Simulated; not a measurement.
GeNHO at 12 levels of theory: results, times and hardware

GeNHO has 4 atoms, and is taken here with a charge of +1 and with spin multiplicity 2. A run at the CCSDT(Q)/cc-pVDZ level (60 basis functions) took 2.1 min, on 1 thread of an Intel Xeon Platinum 8488C (Sapphire Rapids).

Neighbour distances: Ge–O 1.89 Å, N–O 1.18 Å, Ge–H 1.59 Å. Single points, computed with an electronic-structure code. Settings: cc-pVDZ (60 functions); unrestricted. Each run used 1 thread of an Intel Xeon Platinum 8488C (Sapphire Rapids).

Method    Energy (hartree)  Correlation energy (hartree)  Wall time  Notes
LDA       −2202.98804       –                             1.4 s
PBE       −2206.68988       –                             2.7 s
r²SCAN    −2207.05055       –                             8.5 s
HF        −2204.85010       –                             6.0 s
HSE06     −2206.71879       –                             3.7 s
PBE0      −2206.72336       –                             3.0 s
ωB97M-V   −2206.97920       –                             10 s
B2PLYP    −2206.60364       –                             6.0 s      16 frozen orbitals
MP2       −2222.43232       −0.38875                      11 s       11 frozen orbitals; scalar-relativistic; also forces
RPA@PBE   −2205.42828       −0.65690                      7.0 s      16 frozen orbitals
CCSD(T)   −2205.27086       −0.42076                      39 s       16 frozen orbitals
CCSDT(Q)  −2205.27460       −0.42449                      2.1 min    16 frozen orbitals

No ratio to PBE is drawn for the higher levels, because of different settings or searches for a lower state. CCSDT(Q) lies 3.74 millihartree below CCSD(T).

The CCSDT(Q) run was launched with:
    dft run in.yaml --threads 1 --pin off --events-out ev --progress --plain --max-ram 2393MiB

Times are wall-clock times, each measured once on a host shared with other jobs, which makes it rough. The times of the program are those of a development build of December 2026. Unless noted, its times include a search for a lower state from other starts. Results belong to these settings; their convergence is not shown here.
